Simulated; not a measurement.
# The cost of calculations on C2H9NOSi3

C2H9NOSi3 (SMILES N#CC([SiH3])[SiH2]O[SiH3]) has 16 atoms, and is taken here as neutral and with spin multiplicity 1. A run at the r²SCAN-D4/def2-SVP level (155 basis functions) finished in 2.8 s, on 4 threads of an Arm Neoverse V1.

Neighbour distances include: Si–O 1.61 to 1.63 Å, Si–C 1.91 to 1.92 Å, C–N 1.15 Å, C–C 1.42 Å. Single points, run with an electronic-structure code. Hardware for each run: 4 threads of an Arm Neoverse V1.

| Method | Basis | Energy (hartree) | Wall time | Notes |
| --- | --- | --- | --- | --- |
| r²SCAN-D4 | def2-SVP (155 functions) | −1079.50283 | 2.8 s | no search from other starts |
| HF | STO-3G (56 functions) | −1064.48791 | 0.26 s |  |

No cost ratio is given, since the runs differ in settings.

The r²SCAN-D4/def2-SVP run was launched with `dft run input.yaml --threads 4 --pin off --max-ram 7830MiB --events-out events.jsonl --progress --plain --runs-dir runs`.

Times are wall-clock times, each measured once on a host shared with other jobs, which makes it rough. The program was a development build of December 2026, and later builds may differ in speed. Unless noted, its times include a search for a lower state from other starts. Results belong to these settings; their convergence is not shown here.
